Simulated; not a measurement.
SrCo3: results and run times by method

The system is a crystal of composition SrCo3. A run at the HSE06 level (4 atoms, 6×6×6 k mesh) finished in 2.5 min, on 2 threads of an Arm Neoverse V2. Every run below took under five minutes.

Cell: 4 atoms, space group Pm-3m, edges of 4.007 Å, angles of 90°, 16.08 Å³ per atom. Single points with forces, stress and populations, computed with an electronic-structure code. Settings: spin-polarised. Hardware for each run: 2 threads of an Arm Neoverse V2.

Method  Basis        k mesh  Gap (eV)  Pressure (GPa)  Net moment (μB)  Wall time  Notes
PBE     PAW, 420 eV  8×8×8   none      0.0             4.17             9.6 s
r²SCAN  PAW, 500 eV  8×8×8   none      1.9             4.29             46 s       also fields on a grid
HSE06   PAW, 420 eV  6×6×6   none      7.1             4.44             2.5 min    also fields on a grid

No ratio to PBE is drawn for r²SCAN or HSE06, since the runs differ in settings.

The HSE06 run was launched with:
    dft run input.yaml --threads 2 --pin off --max-ram 2662MiB --backend cpu --events-out ev --progress --plain --runs-dir out

Each time is the wall time of a single run on a shared host, where other jobs can slow it. The times of the program are those of a development build of December 2026. With spin, its times can include a search for a lower state. Results belong to these settings; their convergence is not shown here.
